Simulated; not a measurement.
# C5H10Ge at 3 levels of theory: results, times and hardware

C5H10Ge (SMILES C=CC(C)=[CH][GeH3]) has 16 atoms, and is taken here as neutral and with spin multiplicity 1. A run at the CCSD(T)/def2-SVP level (152 basis functions) needed 1.9 min, on 2 threads of an Intel Xeon at 2.5 GHz (Skylake/Cascade Lake).

Neighbour distances: Ge–C 1.95 Å, C–C 1.34 to 1.51 Å, Ge–H 1.54 Å, C–H 1.09 to 1.10 Å. Single points, computed with an electronic-structure code. Hardware for each run: 2 threads of an Intel Xeon at 2.5 GHz (Skylake/Cascade Lake).
- MP2 (def2-TZVPP, 343 functions; 14 frozen orbitals): 50 s; energy −2271.64159 hartree, correlation energy −1.08909 hartree
- CCSD(T) (def2-SVP, 152 functions; 14 frozen orbitals): 1.9 min; energy −2271.08876 hartree, correlation energy −1.01233 hartree

No cost ratio is given, since the runs differ in settings.

Another geometry was used too. Neighbour distances: Ge–C 1.94 Å, C–C 1.33 to 1.50 Å, Ge–H 1.49 to 1.50 Å, C–H 1.08 to 1.09 Å. Single point, computed with an electronic-structure code. Settings: def2-SVP (152 functions); no search from other starts. r²SCAN-D4 took 6.6 s on 2 threads of an Intel Xeon at 2.5 GHz (Skylake/Cascade Lake). Result: energy −2272.96778 hartree, HOMO–LUMO gap 4.16 eV.

The CCSD(T)/def2-SVP run was launched with `dft run input.yaml --threads 2 --pin off --max-ram 5220MiB --events-out events.jsonl --progress --plain --runs-dir runs`.

Times are wall-clock times, each measured once on a host shared with other jobs, which makes it rough. The program was a development build of December 2026, and later builds may differ in speed. Unless noted, its times include a search for a lower state from other starts. Results belong to these settings; their convergence is not shown here.
